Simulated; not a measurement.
# The cost of calculations on InSnSiNH4

InSnSiNH4 has 8 atoms, and is taken here as neutral and with spin multiplicity 1. A run at the r²SCAN-D4/def2-SVP level (104 basis functions) needed 2.9 s, on 2 threads of an Arm Neoverse V1. Every run below took under ten seconds.

Neighbour distances include: Sn–Si 2.60 Å, In–Si 2.94 Å, Sn–N 2.31 Å, In–N 2.40 Å. Single points, run with an electronic-structure code. Each one ran with 2 threads of an Arm Neoverse V1.

| Method | Basis | Energy (hartree) | Wall time | Notes |
| --- | --- | --- | --- | --- |
| r²SCAN-D4 | def2-SVP (104 functions) | −751.01052 | 2.9 s | no search from other starts; core potential |
| HF | STO-3G (72 functions) | −11987.72800 | 1.8 s |  |

No ratio is drawn from the two times, since the runs differ in settings.

The r²SCAN-D4/def2-SVP run was launched with `dft run input.yaml --threads 2 --pin off --max-ram 4350MiB --events-out events.jsonl --progress --plain --runs-dir runs`.

Each time is the wall time of a single run on a host shared with other jobs, which makes it rough. The times of the program are those of a development build of December 2026. Unless noted, its times include a search for a lower state from other starts. The results hold for the settings shown, and need not be converged.
